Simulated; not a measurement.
# CH3BFNO: results and run times by method

CH3BFNO (SMILES NB1OC1F) has 8 atoms, and is taken here as neutral and with spin multiplicity 1. A run at the CCSD(T)/def2-TZVPP level (197 basis functions) needed 92 s, on 2 threads of an Arm Neoverse V2.

Neighbour distances include: C–F 1.36 Å, C–O 1.45 Å, B–O 1.36 Å, B–N 1.38 Å. Single points, computed with an electronic-structure code. Each run used 2 threads of an Arm Neoverse V2.

| Method | Basis | Energy (hartree) | Correlation energy (hartree) | HOMO–LUMO gap (eV) | Dipole (D) | Wall time | Notes |
| --- | --- | --- | --- | --- | --- | --- | --- |
| BLYP-D4 | def2-TZVPP (197 functions) | −294.69663 | – | 5.98 | – | 2.2 s |  |
| revPBE-D4 | def2-TZVPP (197 functions) | −294.66902 | – | 6.07 | – | 2.0 s |  |
| B97M-V | def2-TZVPP (197 functions) | −294.68874 | – | 6.67 | – | 9.5 s |  |
| r²SCAN-D4 | def2-TZVPP (197 functions) | −294.59989 | – | 6.93 | 3.37 | 4.7 s | also forces |
| HSE06-D4 | def2-TZVPP (197 functions) | −294.41677 | – | 7.65 | – | 3.0 s |  |
| PBE0-D4 | def2-TZVPP (197 functions) | −294.43076 | – | 8.41 | – | 2.8 s |  |
| r²SCANh-D4 | def2-TZVPP (197 functions) | −294.58337 | – | 7.85 | – | 4.6 s |  |
| PBE-QIDH | def2-TZVPP (197 functions) | −294.38307 | – | – | – | 5.5 s | 5 frozen orbitals |
| MP2 | def2-QZVPP (375 functions) | −294.24313 | −1.01938 | – | – | 18 s | 5 frozen orbitals |
| RPA@PBE | def2-TZVPP (197 functions) | −294.61273 | −1.45836 | – | – | 4.9 s | 5 frozen orbitals |
| CCSD(T) | def2-TZVPP (197 functions) | −294.20704 | −0.99668 | – | – | 92 s | 5 frozen orbitals |

On like hardware and at like settings, PBE-QIDH/def2-TZVPP took about 2.5 times as long as BLYP-D4/def2-TZVPP, RPA@PBE/def2-TZVPP about 2.2 times and CCSD(T)/def2-TZVPP about 42 times. No ratio to BLYP-D4/def2-TZVPP is drawn for r²SCAN-D4/def2-TZVPP or MP2/def2-QZVPP, since the runs differ in settings.

The CCSD(T)/def2-TZVPP run was launched with `dft run in.yaml --threads 2 --pin off --events-out ev --progress --plain --max-ram 4352MiB`.

Times are wall-clock times, each measured once on a host shared with other jobs, which makes it rough. The times of the program are those of a development build of December 2026. Unless noted, its times include a search for a lower state from other starts. The results hold for the settings shown, and need not be converged.
